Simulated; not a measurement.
# Timings for C2H7Ge: PBE0 and B2PLYP

C2H7Ge has 10 atoms, and is taken here with a charge of −1 and with spin multiplicity 1. A run at the B2PLYP/aug-cc-pVDZ level (145 basis functions) needed 40 s, on 4 threads of an Arm Neoverse V1.

Neighbour distances: Ge–C 1.96 Å, Ge–H 1.55 Å, C–H 1.10 Å. Single point, computed with an electronic-structure code. Settings: def2-TZVPD (191 functions); no search from other starts. PBE0 took 4.8 s on 2 threads of an Intel Xeon at 2.5 GHz (Skylake/Cascade Lake). Result: energy −2157.07110 hartree.

Another geometry was used too. Neighbour distances: Ge–C 1.96 Å, Ge–H 1.55 Å, C–H 1.09 Å. Single point with forces, run with an electronic-structure code. Settings: aug-cc-pVDZ (145 functions); unrestricted. B2PLYP (11 frozen orbitals) took 40 s on 4 threads of an Arm Neoverse V1. Result: energy −2156.87242 hartree.

The B2PLYP/aug-cc-pVDZ run was launched with `dft run in.yaml --threads 4 --pin off --events-out ev --progress --plain --max-ram 10444MiB`.

Times are wall-clock times, each measured once on a host shared with other jobs, which makes it rough. The program was a development build of December 2026, and later builds may differ in speed. Unless noted, its times include a search for a lower state from other starts. Results belong to these settings; their convergence is not shown here.
